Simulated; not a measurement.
# Hf6TaO16 at 3 levels of theory: results, times and hardware

The system is a supercell of composition Hf6TaO16 with a charge of −1 per cell. A run at the HSE06 level (23 atoms, 1×1×1 shifted k mesh) finished in 39 s, on 8 threads of an Intel Xeon 6975P-C (Granite Rapids), building on an earlier run. Every run below took under a minute.

Cell: 23 atoms, edges of 7.192, 7.352 and 7.330 Å, angles of 58.7°, 60.8° and 60.5°, 11.91 Å³ per atom. Single points with forces, computed with an electronic-structure code. Settings: a 1×1×1 shifted k mesh; spin-polarised; total moment held. Each run used 8 threads of an Intel Xeon 6975P-C (Granite Rapids).
- PBE (plane waves to 550 eV with PAW (an earlier set)): 4.1 s; gap 0.33 eV, largest force 0.027 eV/Å, net moment 2.00 μB
- r²SCAN (plane waves to 500 eV with PAW (an earlier set)): 6.2 s; gap 0.64 eV, largest force 0.598 eV/Å, net moment 2.00 μB
- HSE06 (plane waves to 420 eV with PAW (an earlier set); started from an earlier run; also populations, field gradients and analysis of states): 39 s; gap 1.80 eV, largest force 1.259 eV/Å, net moment 2.00 μB

No ratio to PBE is drawn for r²SCAN or HSE06, since the runs differ in settings. At one k point in this cell, the results of HSE06 may be off.

The HSE06 run was launched with `dft run input.yaml --threads 8 --pin off --max-ram 18841MiB --backend cpu --events-out ev --progress --plain --runs-dir out`.

Each time is the wall time of a single run on a shared host, where other jobs can slow it. The program was a development build of December 2026, and later builds may differ in speed. With spin, its times can include a search for a lower state. Gaps lie between the cell's highest filled and lowest empty level on the k mesh. The 1×1×1 mesh is coarse, and a denser one would cost more. Results belong to these settings; their convergence is not shown here.
